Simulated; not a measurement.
# Ge9H14O: results and run times by method

Ge9H14O has 24 atoms, and is taken here with a charge of −1 and with spin multiplicity 2. A run at the PBE0-D4/def2-TZVP level (547 basis functions) needed 7.5 s, on one NVIDIA H100 GPU and 2 threads of an AMD EPYC 7R13 (Zen 3).

Neighbour distances: Ge–Ge 2.44 to 2.48 Å, Ge–O 1.67 Å, Ge–H 1.55 to 1.56 Å. Single points, computed with an electronic-structure code. Settings: def2-TZVP (547 functions); unrestricted; no search from other starts; density fitting. Each run used one NVIDIA H100 GPU and 2 threads of an AMD EPYC 7R13 (Zen 3).
- PBE-D4 (started from an earlier run): 7.5 s; energy −18773.99788 hartree
- revPBE-D4 (started from an earlier run): 6.0 s; energy −18775.49336 hartree
- PBE0-D4: 7.5 s; energy −18774.48317 hartree

No ratio to PBE-D4 is drawn for PBE0-D4, since the runs differ in settings. The highest filled level lies above zero in at least one run, where the extra charge is then held only by the finite basis.

The PBE0-D4 run was launched with `dft run in.yaml --threads 2 --pin off --events-out ev --progress --plain --max-ram 32768MiB --backend cuda --devices 0, --max-vram 18GiB`.

Each time is the wall time of a single run on a host shared with other jobs, which makes it rough. Other jobs may have used the GPU too. The times of the program are those of a development build of December 2026. The results hold for the settings shown, and need not be converged.
